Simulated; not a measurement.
The cost of calculations on CH3F3OSn

CH3F3OSn has 9 atoms, and is taken here as neutral and with spin multiplicity 1. A run at the r²SCAN-D4/def2-SVP level (111 basis functions) took 1.8 s, on 2 threads of an Arm Neoverse V2.

Neighbour distances include: Sn–F 2.09 Å, C–F 1.35 Å, C–O 1.36 Å, Sn–H 1.91 Å. No bond of normal length joins CH2F2O and SnHF, which come within 2.47 Å. Single points, computed with an electronic-structure code. Each one ran with 2 threads of an Arm Neoverse V2.

Method     Basis                     Energy (hartree)  Wall time  Notes
r²SCAN-D4  def2-SVP (111 functions)  −628.55809        1.8 s      no search from other starts; core potential
HF         STO-3G (55 functions)     −6370.32109       0.42 s

No ratio is drawn from the two times, since the runs differ in settings.

The r²SCAN-D4/def2-SVP run was launched with:
    dft run input.yaml --threads 2 --pin off --max-ram 4350MiB --events-out events.jsonl --progress --plain --runs-dir runs

Times are wall-clock times, each measured once on a host shared with other jobs, which makes it rough. The program was a development build of December 2026, and later builds may differ in speed. Unless noted, its times include a search for a lower state from other starts. Results belong to these settings; their convergence is not shown here.
